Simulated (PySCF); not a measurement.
# Timings for C2H10P2Si2: BP86, PBE0 and more

C2H10P2Si2 (SMILES CC[SiH]1P[SiH2]P1) has 16 atoms, and is taken here as neutral and with spin multiplicity 1. An NMR calculation at the PBE0/pcSseg-1 level (180 basis functions) needed 23 s in PySCF, on 1 thread of an Arm Neoverse V2. Every run below took under a minute.

Neighbour distances include: Si–P 2.26 to 2.27 Å, Si–C 1.90 Å, C–C 1.52 Å, P–H 1.38 Å. NMR calculations with field gradients, run with PySCF 2.14.0 (with in-house routines). Settings: density fitting. Each one ran with 1 thread of an Arm Neoverse V2.
- BP86 (IGLO-II, 244 functions; also a triplet excitation): 39 s; mean C shielding 170.6 ppm, mean H shielding 29.23 ppm, HOMO–LUMO gap 4.10 eV
- CAM-B3LYP (pcSseg-1, 180 functions): 33 s; mean C shielding 173.0 ppm, mean H shielding 29.32 ppm, HOMO–LUMO gap 8.17 eV
- PBE0 (pcSseg-1, 180 functions): 23 s; mean C shielding 174.5 ppm, mean H shielding 29.14 ppm, HOMO–LUMO gap 5.94 eV

No ratio to BP86/IGLO-II is drawn for CAM-B3LYP/pcSseg-1 or PBE0/pcSseg-1, since the runs differ in settings.

Each time is the wall time of a single run on a host shared with other jobs, which makes it rough. The results hold for the settings shown, and need not be converged.
